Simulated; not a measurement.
# What PBE and r²SCAN cost for CaGe2

The system is a crystal of composition CaGe2. A relaxation of cell and atoms at the r²SCAN level (6 atoms, 12×12×4 k mesh) finished in 4.1 min, on 1 thread of an Arm Neoverse V2.

Starting cell: 6 atoms, space group P6_3mc, edges of 4.005, 4.005 and 10.163 Å, angles of 90°, 90° and 120°, 23.52 Å³ per atom. Relaxations of cell and atoms, run with an electronic-structure code. Settings: no spin polarisation.

| Method | Basis | k mesh | Relaxed volume (Å³/atom) | Gap (eV) | Wall time | Hardware | Notes |
| --- | --- | --- | --- | --- | --- | --- | --- |
| PBE | PAW, 420 eV | 18×18×6 | 24.05 | none | 93 s | 8 threads, Intel Xeon Platinum 8175M (Skylake) | also fields on a grid |
| PBEsol | PAW, 420 eV | 18×18×6 | 22.97 | none | 32 s | 8 threads, Intel Xeon Platinum 8488C (Sapphire Rapids) | also fields on a grid |
| r²SCAN | PAW, 500 eV | 12×12×4 | 23.45 | none | 4.1 min | 1 thread, Arm Neoverse V2 |  |

No ratio to PBE is drawn for r²SCAN, since the runs differ in hardware and settings.

The r²SCAN run was launched with `dft run input.yaml --threads 1 --pin off --max-ram 2560MiB --backend cpu --events-out ev --progress --plain --runs-dir out`.

Each time is the wall time of a single run on a host shared with other jobs, which makes it rough. The program was a development build of December 2026, and later builds may differ in speed. Results belong to these settings; their convergence is not shown here.
